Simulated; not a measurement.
# What HF and r²SCAN cost for InSiN2H7O

InSiN2H7O (SMILES [NH2+]=[NH+][SiH3].[OH+]=[In-3]) has 12 atoms, and is taken here as neutral and with spin multiplicity 1. A run at the r²SCAN-D4/def2-SVP level (121 basis functions) needed 1.4 s, on 2 threads of an Intel Xeon 6975P-C (Granite Rapids). Every run below took under ten seconds.

Neighbour distances include: In–O 1.97 Å, Si–N 1.73 Å, N–N 1.44 Å, Si–H 1.46 to 1.48 Å. No bond of normal length joins InHO and SiN2H6, which come within 2.46 Å. Single points, run with an electronic-structure code. Hardware for each run: 2 threads of an Intel Xeon 6975P-C (Granite Rapids).
- r²SCAN-D4 (def2-SVP, 121 functions; no search from other starts; core potential): 1.4 s; energy −668.26551 hartree, HOMO–LUMO gap 3.78 eV
- HF (STO-3G, 58 functions): 0.44 s; energy −6153.79198 hartree

No cost ratio is given, since the runs differ in settings.

The r²SCAN-D4/def2-SVP run was launched with `dft run input.yaml --threads 2 --pin off --max-ram 5220MiB --events-out events.jsonl --progress --plain --runs-dir runs`.

Times are wall-clock times, each measured once on a shared host, where other jobs can slow it. The times of the program are those of a development build of December 2026. Unless noted, its times include a search for a lower state from other starts. Results belong to these settings; their convergence is not shown here.
